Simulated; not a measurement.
# The cost of calculations on K2SiAs2

The system is a crystal of composition K2SiAs2. A relaxation of cell and atoms at the r²SCAN+rVV10 level (10 atoms, 8×2×4 k mesh) needed 3.8 min, on 4 threads of an Arm Neoverse V1.

Starting cell: 10 atoms, space group Cmc2_1, edges of 3.485, 12.740 and 6.493 Å, angles of 90°, 105.6° and 90°, 27.77 Å³ per atom. Relaxation of cell and atoms, run with an electronic-structure code. Settings: plane waves to 500 eV with PAW; an 8×2×4 k mesh; no spin polarisation. r²SCAN+rVV10 took 3.8 min on 4 threads of an Arm Neoverse V1. Result: relaxed volume 28.02 Å³/atom, no gap.

Starting cell: 10 atoms, edges of 4.066, 12.415 and 6.222 Å, angles of 90°, 109.1° and 90°, 29.69 Å³ per atom. Relaxation of cell and atoms, computed with an electronic-structure code. Further output: fields on a grid. Settings: plane waves to 420 eV with PAW; a 6×2×4 k mesh; no spin polarisation. PBEsol took 2.4 min on 4 threads of an Arm Neoverse V1. Result: relaxed volume 27.77 Å³/atom, no gap.

The r²SCAN+rVV10 run was launched with `dft run input.yaml --threads 4 --pin off --max-ram 4608MiB --backend cpu --events-out ev --progress --plain --runs-dir out`.

Times are wall-clock times, each measured once on a host shared with other jobs, which makes it rough. The program was a development build of December 2026, and later builds may differ in speed. The results hold for the settings shown, and need not be converged.
